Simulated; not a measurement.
# What PBE and PBE0 cost for Zr2H6SO6

Zr2H6SO6 has 15 atoms, and is taken here with a charge of +1 and with spin multiplicity 2. A run at the PBE0-D4/def2-TZVP level (339 basis functions) took 38 s, on 4 threads of an Arm Neoverse V1. Every run below took under a minute.

Neighbour distances: Zr–Zr 3.43 Å, Zr–S 2.40 to 2.55 Å, Zr–O 1.93 to 2.41 Å, O–H 0.97 to 0.99 Å. Single points, run with an electronic-structure code. Settings: def2-TZVP (339 functions); unrestricted; no search from other starts; core potential. Each one ran with 4 threads of an Arm Neoverse V1.

| Method | Energy (hartree) | Wall time | Notes |
| --- | --- | --- | --- |
| PBE-D4 | −947.09593 | 21 s | started from an earlier run |
| PBE0-D4 | −947.04450 | 38 s |  |

No cost ratio is given, since the runs differ in settings.

The PBE0-D4 run was launched with `dft run in.yaml --threads 4 --pin off --events-out ev --progress --plain --max-ram 4787MiB`.

Times are wall-clock times, each measured once on a host shared with other jobs, which makes it rough. The program was a development build of December 2026, and later builds may differ in speed. Results belong to these settings; their convergence is not shown here.
